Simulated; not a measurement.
# CH4FNS at 2 levels of theory: results, times and hardware

CH4FNS (SMILES C=N.FS) has 8 atoms, and is taken here as neutral and with spin multiplicity 1. A run at the r²SCAN-D4/def2-SVP level (80 basis functions) took 1.1 s, on 2 threads of an Arm Neoverse V1. Every run below took under ten seconds.

Neighbour distances include: S–F 1.66 Å, C–N 1.25 Å, S–H 1.36 Å, N–H 1.02 Å. No bond of normal length joins CH3N and HSF, which come within 1.84 Å. Single points, run with an electronic-structure code. Each one ran with 2 threads of an Arm Neoverse V1.

| Method | Basis | Energy (hartree) | Wall time | Notes |
| --- | --- | --- | --- | --- |
| r²SCAN-D4 | def2-SVP (80 functions) | −592.81272 | 1.1 s | no search from other starts |
| HF | STO-3G (28 functions) | −584.55555 | 0.10 s |  |

No ratio is drawn from the two times, since the runs differ in settings.

The r²SCAN-D4/def2-SVP run was launched with `dft run input.yaml --threads 2 --pin off --max-ram 4350MiB --events-out events.jsonl --progress --plain --runs-dir runs`.

Times are wall-clock times, each measured once on a shared host, where other jobs can slow it. The program was a development build of December 2026, and later builds may differ in speed. Unless noted, its times include a search for a lower state from other starts. The results hold for the settings shown, and need not be converged.
